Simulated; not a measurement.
C2H8AlN at 11 levels of theory: results, times and hardware

C2H8AlN has 12 atoms, and is taken here as neutral and with spin multiplicity 1. A run at the CCSD(T)/def2-TZVPP level (247 basis functions) took 4.0 min, on 2 threads of an Intel Xeon Platinum 8223CL. Every run below took under five minutes.

Neighbour distances include: Al–N 2.00 Å, Al–C 1.95 to 1.96 Å, C–N 1.53 Å, Al–H 1.59 Å. Single points, run with an electronic-structure code. Each one ran with 2 threads of an Intel Xeon Platinum 8223CL.

Method     Basis                       Energy (hartree)  Correlation energy (hartree)  HOMO–LUMO gap (eV)  Dipole (D)  Wall time  Notes
BLYP-D4    def2-TZVPP (247 functions)  −378.21553        –                             4.81                –           2.7 s
revPBE-D4  def2-TZVPP (247 functions)  −378.19502        –                             4.93                –           2.6 s
B97M-V     def2-TZVPP (247 functions)  −378.20690        –                             5.43                –           9.5 s
r²SCAN-D4  def2-TZVPP (247 functions)  −378.16103        –                             5.73                3.16        5.5 s      also forces
HSE06-D4   def2-TZVPP (247 functions)  −377.97982        –                             6.20                –           4.1 s
PBE0-D4    def2-TZVPP (247 functions)  −377.99467        –                             6.97                –           3.6 s
ωB97X-V    def2-TZVPP (247 functions)  −378.18990        –                             11.23               –           10 s
B2PLYP     def2-TZVPP (247 functions)  −378.02767        –                             –                   –           7.0 s      8 frozen orbitals
MP2        def2-QZVPP (481 functions)  −377.53350        −0.70152                      –                   –           29 s       8 frozen orbitals
RPA@PBE    def2-TZVPP (247 functions)  −377.90099        −1.12426                      –                   –           7.5 s      8 frozen orbitals
CCSD(T)    def2-TZVPP (247 functions)  −377.54756        −0.72935                      –                   –           4.0 min    8 frozen orbitals

With matching settings and hardware, B2PLYP/def2-TZVPP took about 2.6 times as long as BLYP-D4/def2-TZVPP, RPA@PBE/def2-TZVPP about 2.8 times and CCSD(T)/def2-TZVPP about 90 times. No ratio to BLYP-D4/def2-TZVPP is drawn for r²SCAN-D4/def2-TZVPP or MP2/def2-QZVPP, since the runs differ in settings.

The CCSD(T)/def2-TZVPP run was launched with:
    dft run in.yaml --threads 2 --pin off --events-out ev --progress --plain --max-ram 4352MiB

Times are wall-clock times, each measured once on a host shared with other jobs, which makes it rough. The program was a development build of December 2026, and later builds may differ in speed. Unless noted, its times include a search for a lower state from other starts. The results hold for the settings shown, and need not be converged.
